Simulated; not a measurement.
# Timings for C7H5NS: r²SCAN, CCSD(T) and more

C7H5NS (SMILES C#Cc1csc(C=C)n1) has 14 atoms, and is taken here as neutral and with spin multiplicity 1. A run at the CCSD(T)/def2-SVP level (155 basis functions) finished in 2.2 min, on 2 threads of an Intel Xeon at 2.5 GHz (Skylake/Cascade Lake).

Neighbour distances: C–S 1.71 to 1.75 Å, C–N 1.30 to 1.37 Å, C–C 1.21 to 1.46 Å, C–H 1.07 to 1.09 Å. Single points, computed with an electronic-structure code. Hardware for each run: 2 threads of an Intel Xeon at 2.5 GHz (Skylake/Cascade Lake).
- MP2 (def2-TZVPP, 360 functions; 13 frozen orbitals): 52 s; energy −721.45094 hartree, correlation energy −1.45576 hartree
- CCSD(T) (def2-SVP, 155 functions; 13 frozen orbitals): 2.2 min; energy −720.78710 hartree, correlation energy −1.29306 hartree

No cost ratio is given, since the runs differ in settings.

Another geometry was used too. Neighbour distances: C–S 1.71 to 1.77 Å, C–N 1.29 to 1.36 Å, C–C 1.20 to 1.44 Å, C–H 1.05 to 1.08 Å. Single point, computed with an electronic-structure code. Settings: def2-SVP (155 functions); no search from other starts. r²SCAN-D4 took 6.6 s on 2 threads of an Intel Xeon at 2.5 GHz (Skylake/Cascade Lake). Result: energy −722.02261 hartree, HOMO–LUMO gap 3.43 eV.

The CCSD(T)/def2-SVP run was launched with `dft run input.yaml --threads 2 --pin off --max-ram 5220MiB --events-out events.jsonl --progress --plain --runs-dir runs`.

Each time is the wall time of a single run on a shared host, where other jobs can slow it. The program was a development build of December 2026, and later builds may differ in speed. Unless noted, its times include a search for a lower state from other starts. The results hold for the settings shown, and need not be converged.
